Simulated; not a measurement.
# C2H10Al2: results and run times by method

C2H10Al2 has 14 atoms, and is taken here with a charge of +1 and with spin multiplicity 2. A run at the PBE0-D4/def2-TZVP level (196 basis functions) needed 13 s, on 4 threads of an Intel Xeon at 2.5 GHz, building on an earlier run. Every run below took under a minute.

Neighbour distances: Al–Al 2.60 Å, Al–C 2.15 Å, Al–H 1.60 Å, C–H 1.11 to 1.12 Å. Single points, run with an electronic-structure code. Settings: def2-TZVP (196 functions); unrestricted; no search from other starts; started from an earlier run. Hardware for each run: 4 threads of an Intel Xeon at 2.5 GHz.
- PBE-D4: 7.5 s; energy −566.37226 hartree
- r²SCAN-D4: 13 s; energy −566.65911 hartree
- PBE0-D4: 13 s; energy −566.42269 hartree

No ratio to PBE-D4 is drawn for r²SCAN-D4 or PBE0-D4, because of a start from an earlier run.

The PBE0-D4 run was launched with `dft run in.yaml --threads 4 --pin off --events-out ev --progress --plain --max-ram 3916MiB`.

Times are wall-clock times, each measured once on a shared host, where other jobs can slow it. The times of the program are those of a development build of December 2026. Results belong to these settings; their convergence is not shown here.
